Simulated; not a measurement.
# MgB3H3O: results and run times by method

MgB3H3O has 8 atoms, and is taken here as neutral and with spin multiplicity 1. A run at the r²SCAN-D4/def2-SVP level (89 basis functions) took 2.9 s, on 1 thread of an Arm Neoverse V1. Every run below took under ten seconds.

Neighbour distances include: Mg–O 1.89 Å, Mg–B 2.15 to 2.27 Å, B–O 1.22 Å, B–B 1.53 Å. Single points, run with an electronic-structure code. Each run used 1 thread of an Arm Neoverse V1.
- r²SCAN-D4 (def2-SVP, 89 functions; no search from other starts): 2.9 s; energy −351.30401 hartree
- HF (STO-3G, 32 functions): 0.18 s; energy −345.77754 hartree

No ratio is drawn from the two times, since the runs differ in settings.

The r²SCAN-D4/def2-SVP run was launched with `dft run input.yaml --threads 1 --pin off --max-ram 2610MiB --events-out events.jsonl --progress --plain --runs-dir runs`.

Times are wall-clock times, each measured once on a host shared with other jobs, which makes it rough. The program was a development build of December 2026, and later builds may differ in speed. Unless noted, its times include a search for a lower state from other starts. The results hold for the settings shown, and need not be converged.
